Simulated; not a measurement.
# C2H2Zn: results and run times by method

C2H2Zn (SMILES C#[C][ZnH]) has 5 atoms, and is taken here as neutral and with spin multiplicity 1. A run at the CCSD(T)/def2-TZVPP level (154 basis functions) took 14 s, on 2 threads of an Intel Xeon Platinum 8488C (Sapphire Rapids). Every run below took under a minute.

Neighbour distances: Zn–C 1.88 Å, C–C 1.21 Å, Zn–H 1.53 Å, C–H 1.07 Å. Single points, computed with an electronic-structure code. Each run used 2 threads of an Intel Xeon Platinum 8488C (Sapphire Rapids).

| Method | Basis | Energy (hartree) | Correlation energy (hartree) | HOMO–LUMO gap (eV) | Dipole (D) | Wall time | Notes |
| --- | --- | --- | --- | --- | --- | --- | --- |
| LDA | def2-TZVPP (154 functions) | −1853.13590 | – | 5.16 | – | 0.65 s |  |
| BLYP-D4 | def2-TZVPP (154 functions) | −1856.82708 | – | 5.06 | – | 1.1 s |  |
| B97M-V | def2-TZVPP (154 functions) | −1856.40713 | – | 5.46 | – | 3.6 s |  |
| r²SCAN-D4 | def2-TZVPP (154 functions) | −1856.69643 | – | 5.69 | 0.14 | 2.0 s | also forces |
| CAM-B3LYP-D4 | def2-TZVPP (154 functions) | −1856.83033 | – | 9.30 | – | 3.0 s |  |
| HSE06-D4 | def2-TZVPP (154 functions) | −1856.40431 | – | 6.36 | – | 1.5 s |  |
| PBE0-D4 | def2-TZVPP (154 functions) | −1856.41071 | – | 7.13 | – | 1.4 s |  |
| PBE-QIDH | def2-TZVPP (154 functions) | −1856.14914 | – | – | – | 2.5 s | 11 frozen orbitals |
| MP2 | def2-QZVPP (274 functions) | −1855.56817 | −0.86756 | – | – | 8.5 s | 11 frozen orbitals |
| RPA@PBE | def2-TZVPP (154 functions) | −1855.73447 | −1.13294 | – | – | 2.0 s | 11 frozen orbitals |
| CCSD(T) | def2-TZVPP (154 functions) | −1855.46607 | −0.80935 | – | – | 14 s | 11 frozen orbitals |

With matching settings and hardware, PBE-QIDH/def2-TZVPP took about 2.2 times as long as BLYP-D4/def2-TZVPP, RPA@PBE/def2-TZVPP about 1.8 times and CCSD(T)/def2-TZVPP about 12 times. No ratio to BLYP-D4/def2-TZVPP is drawn for r²SCAN-D4/def2-TZVPP or MP2/def2-QZVPP, since the runs differ in settings.

The CCSD(T)/def2-TZVPP run was launched with `dft run in.yaml --threads 2 --pin off --events-out ev --progress --plain --max-ram 4352MiB`.

Times are wall-clock times, each measured once on a host shared with other jobs, which makes it rough. The program was a development build of December 2026, and later builds may differ in speed. Unless noted, its times include a search for a lower state from other starts. The results hold for the settings shown, and need not be converged.
